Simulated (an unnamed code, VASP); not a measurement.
LiAlGeO4: results and run times by method

The system is a periodic cell of composition LiAlGeO4. A run at the r²SCAN level (42 atoms, 3×3×3 k mesh) took 8.4 min in VASP, on one NVIDIA H100 GPU and 4 MPI ranks on an AMD EPYC 7R13 (Zen 3).

Cell: 42 atoms, space group R-3, edges of 8.519 Å, angles of 107.8°, 11.98 Å³ per atom. Single point with forces, stress and field gradients, computed with VASP 6.6.1. Settings: plane waves to 720 eV with PAW (Al, Ge_d, Li_sv, O); a 3×3×3 k mesh; no spin polarisation. r²SCAN took 8.4 min on one NVIDIA H100 GPU and 4 MPI ranks on an AMD EPYC 7R13 (Zen 3). Result: gap 3.91 eV, pressure −2.1 GPa, largest force 0.371 eV/Å.

The time of r²SCAN includes a first step with PBE, which took 2.9 min. A busy host probably lengthened the run of r²SCAN.

Starting cell: 42 atoms, space group R-3, edges of 8.519 Å, angles of 107.8°, 11.98 Å³ per atom. Relaxation of the atoms, computed with the unnamed code. Further output: populations and field gradients. Settings: plane waves to 420 eV with PAW; a 3×3×3 k mesh; no spin polarisation; PBE. Result: gap 3.36 eV.

Each step of the r²SCAN run was launched with:
    mpirun -np 4 vasp_std > vasp.out

Times are wall-clock times, each measured once on a shared host, where other jobs can slow it. Other jobs may have used the GPU too. Gaps are read on the k mesh, which can miss the band edges. Results belong to these settings; their convergence is not shown here.
